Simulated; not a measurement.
# Timings for K2NaCl3: PBE, HSE06 and more

The system is a crystal of composition K2NaCl3. A run at the HSE06 level (6 atoms, 6×6×6 k mesh) took 4.6 min, on 4 threads of an Arm Neoverse V2. Every run below took under five minutes.

Cell: 6 atoms, space group I4/mmm, edges of 9.575 Å, angles of 153.8°, 153.8° and 37.4°, 28.43 Å³ per atom. Single points with forces, stress and bands on a path, computed with an electronic-structure code. Settings: no spin polarisation. Each one ran with 4 threads of an Arm Neoverse V2.
- PBE (plane waves to 420 eV with PAW; 8×8×8 mesh): 6.1 s; gap 4.97 eV, pressure 0.8 GPa, largest force 0.004 eV/Å
- r²SCAN (plane waves to 500 eV with PAW; 8×8×8 mesh): 8.5 s; gap 5.66 eV, pressure 0.0 GPa, largest force 0.002 eV/Å
- HSE06 (plane waves to 420 eV with PAW; 6×6×6 mesh): 4.6 min; gap 6.29 eV, pressure 0.5 GPa, largest force 0.011 eV/Å
- PBE0 (plane waves to 420 eV with PAW; 6×6×6 mesh): 4.5 min; gap 7.02 eV, pressure 0.4 GPa, largest force 0.012 eV/Å

No ratio to PBE is drawn for r²SCAN, HSE06 or PBE0, since the runs differ in settings.

Starting cell: 6 atoms, space group I4/mmm, edges of 9.700 Å, angles of 153.8°, 153.8° and 37.4°, 29.65 Å³ per atom. Relaxations of cell and atoms, computed with an electronic-structure code. Settings: an 8×8×8 k mesh; no spin polarisation. Hardware for each run: 4 threads of an Arm Neoverse V2.
- LDA (plane waves to 420 eV with PAW): 19 s; relaxed volume 25.78 Å³/atom, gap 4.89 eV
- r²SCAN (plane waves to 500 eV with PAW): 36 s; relaxed volume 28.43 Å³/atom, gap 5.66 eV

No ratio is drawn from the two times, since the runs differ in settings.

The HSE06 run was launched with `dft run input.yaml --threads 4 --pin off --max-ram 5529MiB --backend cpu --events-out ev --progress --plain --runs-dir out`.

Times are wall-clock times, each measured once on a shared host, where other jobs can slow it. The program was a development build of December 2026, and later builds may differ in speed. Gaps are read on the k mesh, which can miss the band edges. The results hold for the settings shown, and need not be converged.
